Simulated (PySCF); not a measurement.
# Timings for CH6F2P2Si: PBE, B3LYP and more

CH6F2P2Si (SMILES FC(F)[SiH](P)P) has 12 atoms, and is taken here as neutral and with spin multiplicity 1. An NMR calculation at the B3LYP/pcSseg-1 level (153 basis functions) finished in 25 s in PySCF, on 1 thread of an Arm Neoverse N1.

Neighbour distances include: Si–P 2.26 Å, Si–C 1.93 Å, C–F 1.36 Å, P–H 1.43 Å. NMR calculations, run with PySCF 2.14.0 (with in-house routines). Settings: pcSseg-1 (153 functions); density fitting.

| Method | Mean C shielding (ppm) | Mean H shielding (ppm) | HOMO–LUMO gap (eV) | Wall time | Hardware |
| --- | --- | --- | --- | --- | --- |
| LDA | 46.6 | 27.59 | 4.92 | 25 s | 1 thread, Arm Neoverse N1 |
| PBE | 51.2 | 28.10 | 5.01 | 32 s | 1 thread, Arm Neoverse N1 |
| B3LYP | 53.3 | 28.43 | 6.50 | 25 s | 1 thread, Arm Neoverse N1 |
| PBE0 | 61.1 | 28.24 | 6.88 | 11 s | 1 thread, Arm Neoverse V2 |

On like hardware and at like settings, B3LYP took about 0.80 times as long as PBE. A ratio under one can come from fewer iterations or a quieter host. No ratio to PBE is drawn for PBE0, since the runs differ in hardware.

Times are wall-clock times, each measured once on a shared host, where other jobs can slow it. Results belong to these settings; their convergence is not shown here.
